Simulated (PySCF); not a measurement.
# Timings for C2H4GeN2O2: B97-D and PBE0

C2H4GeN2O2 (SMILES [GeH3][O]c1ncno1) has 11 atoms, and is taken here as neutral and with spin multiplicity 1. An NMR calculation at the PBE0/pcSseg-1 level (163 basis functions) needed 18 s in PySCF, on 1 thread of an Arm Neoverse V2. Every run below took under a minute.

Neighbour distances include: Ge–O 1.82 Å, N–O 1.37 Å, C–O 1.29 to 1.35 Å, C–N 1.29 to 1.36 Å. NMR calculations, run with PySCF 2.14.0 (with in-house routines). Settings: pcSseg-1 (163 functions); density fitting.

| Method | Mean C shielding (ppm) | Mean H shielding (ppm) | HOMO–LUMO gap (eV) | Wall time | Hardware | Notes |
| --- | --- | --- | --- | --- | --- | --- |
| B97-D | 15.0 | 25.68 | 5.32 | 15 s | 1 thread, Arm Neoverse V1 | continuum solvent, dichloromethane |
| PBE0 | 13.8 | 25.69 | 7.20 | 18 s | 1 thread, Arm Neoverse V2 | also field gradients |

No ratio is drawn from the two times, since the runs differ in hardware and settings.

Times are wall-clock times, each measured once on a shared host, where other jobs can slow it. Results belong to these settings; their convergence is not shown here.
